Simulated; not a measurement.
# What PBE and r²SCAN cost for TeO2

The system is a periodic cell of composition TeO2. A relaxation of cell and atoms at the r²SCAN level (18 atoms, 4×4×4 k mesh) finished in 1.9 min, on 8 threads of an Intel Xeon 6975P-C (Granite Rapids). Every run below took under five minutes.

Starting cell: 18 atoms, space group P-1, edges of 5.791, 7.038 and 7.790 Å, angles of 106°, 93.6° and 111.4°, 15.52 Å³ per atom. Relaxations of cell and atoms, run with an electronic-structure code. Further output: fields on a grid. Settings: a 4×4×4 k mesh; no spin polarisation. Each one ran with 8 threads of an Intel Xeon 6975P-C (Granite Rapids).

| Method | Basis | Relaxed volume (Å³/atom) | Gap (eV) | Wall time |
| --- | --- | --- | --- | --- |
| PBE | PAW (an earlier set), 420 eV | 16.74 | 2.69 | 2.8 min |
| PBEsol | PAW (an earlier set), 420 eV | 15.15 | 2.61 | 99 s |
| r²SCAN | PAW (an earlier set), 500 eV | 15.79 | 3.19 | 1.9 min |

No ratio to PBE is drawn for r²SCAN, since the runs differ in settings.

The r²SCAN run was launched with `dft run input.yaml --threads 8 --pin off --max-ram 22528MiB --backend cpu --events-out ev --progress --plain --runs-dir out`.

Each time is the wall time of a single run on a host shared with other jobs, which makes it rough. The program was a development build of December 2026, and later builds may differ in speed. Gaps are read on the k mesh, which can miss the band edges. The results hold for the settings shown, and need not be converged.
